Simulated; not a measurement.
# The cost of calculations on C3H4S

C3H4S (SMILES C#C.C=S) has 8 atoms, and is taken here as neutral and with spin multiplicity 1. A run at the r²SCAN-D4/def2-SVP level (80 basis functions) needed 1.8 s, on 2 threads of an Intel Xeon at 2.5 GHz (Skylake/Cascade Lake). Every run below took under ten seconds.

Neighbour distances: C–S 1.61 Å, C–C 1.19 Å, C–H 1.05 to 1.08 Å. No bond of normal length joins CH2S and C2H2, which come within 3.17 Å. Single points, computed with an electronic-structure code. Hardware for each run: 2 threads of an Intel Xeon at 2.5 GHz (Skylake/Cascade Lake).
- r²SCAN-D4 (def2-SVP, 80 functions; no search from other starts): 1.8 s; energy −514.46625 hartree
- HF (STO-3G, 28 functions): 0.29 s; energy −507.52205 hartree

No cost ratio is given, since the runs differ in settings.

The r²SCAN-D4/def2-SVP run was launched with `dft run input.yaml --threads 2 --pin off --max-ram 4350MiB --events-out events.jsonl --progress --plain --runs-dir runs`.

Each time is the wall time of a single run on a shared host, where other jobs can slow it. The times of the program are those of a development build of December 2026. Unless noted, its times include a search for a lower state from other starts. Results belong to these settings; their convergence is not shown here.
